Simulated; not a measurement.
# What PBE and B3LYP cost for C10H18Ge

C10H18Ge has 29 atoms, and is taken here with a charge of −1 and with spin multiplicity 2. A run at the B3LYP-D4/def2-SVP level (262 basis functions) needed 20 s, on 4 threads of an Arm Neoverse V1, building on an earlier run. Every run below took under a minute.

Neighbour distances: Ge–C 1.95 to 1.96 Å, C–C 1.34 to 1.53 Å, C–H 1.10 to 1.11 Å. Single points, computed with an electronic-structure code. Settings: def2-SVP (262 functions); unrestricted; no search from other starts. Each run used 4 threads of an Arm Neoverse V1.
- PBE-D4 (started from an earlier run): 12 s; energy −2467.40732 hartree
- B3LYP-D4 (started from an earlier run): 20 s; energy −2468.33544 hartree
- PBE0-D4: 23 s; energy −2467.51875 hartree

No ratio to PBE-D4 is drawn for B3LYP-D4 or PBE0-D4, because of different settings or a start from an earlier run. The highest filled level lies above zero in at least one run, where the extra charge is then held only by the finite basis.

The B3LYP-D4 run was launched with `dft run in.yaml --threads 4 --pin off --events-out ev --progress --plain --max-ram 6963MiB`.

Each time is the wall time of a single run on a shared host, where other jobs can slow it. The times of the program are those of a development build of December 2026. Results belong to these settings; their convergence is not shown here.
